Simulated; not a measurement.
# C7H7N: results and run times by method

C7H7N (SMILES CC1(C#N)C=CC=C1) has 15 atoms, and is taken here as neutral and with spin multiplicity 1. A run at the r²SCAN-D4/def2-SVP level (147 basis functions) finished in 2.9 s, on 2 threads of an Intel Xeon at 2.7 GHz. Every run below took under ten seconds.

Neighbour distances: C–N 1.14 Å, C–C 1.34 to 1.53 Å, C–H 1.07 to 1.09 Å. Single points, computed with an electronic-structure code. Hardware for each run: 2 threads of an Intel Xeon at 2.7 GHz.
- r²SCAN-D4 (def2-SVP, 147 functions; no search from other starts): 2.9 s; energy −325.21348 hartree, HOMO–LUMO gap 4.02 eV
- HF (STO-3G, 47 functions): 0.41 s; energy −319.57541 hartree

No cost ratio is given, since the runs differ in settings.

The r²SCAN-D4/def2-SVP run was launched with `dft run input.yaml --threads 2 --pin off --max-ram 5220MiB --events-out events.jsonl --progress --plain --runs-dir runs`.

Times are wall-clock times, each measured once on a shared host, where other jobs can slow it. The times of the program are those of a development build of December 2026. Unless noted, its times include a search for a lower state from other starts. Results belong to these settings; their convergence is not shown here.
